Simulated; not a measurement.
# Timings for CH2GeSi: PBE0 and CCSD(T)

CH2GeSi has 5 atoms, and is taken here as neutral and with spin multiplicity 1. A run at the CCSD(T)/def2-TZVPP level (149 basis functions) needed 38 s, on 1 thread of an Arm Neoverse V2. Every run below took under a minute.

Neighbour distances include: Ge–Si 2.63 Å, Ge–C 1.87 Å, Si–C 1.78 Å, Ge–H 1.78 Å. Single points, computed with an electronic-structure code. Each one ran with 1 thread of an Arm Neoverse V2.

| Method | Basis | Energy (hartree) | Correlation energy (hartree) | HOMO–LUMO gap (eV) | Dipole (D) | Wall time | Notes |
| --- | --- | --- | --- | --- | --- | --- | --- |
| PBE0 | def2-TZVPD (152 functions) | −2405.33276 | – | 4.72 | 0.62 | 6.3 s | also forces |
| CCSD(T) | def2-TZVPP (149 functions) | −2403.83032 | −0.54963 | – | – | 38 s | 15 frozen orbitals |

No ratio is drawn from the two times, since the runs differ in settings.

The CCSD(T)/def2-TZVPP run was launched with `dft run input.yaml --threads 1 --pin off --max-ram 2610MiB --events-out events.jsonl --progress --plain --runs-dir runs`.

Times are wall-clock times, each measured once on a shared host, where other jobs can slow it. The times of the program are those of a development build of December 2026. Unless noted, its times include a search for a lower state from other starts. The results hold for the settings shown, and need not be converged.
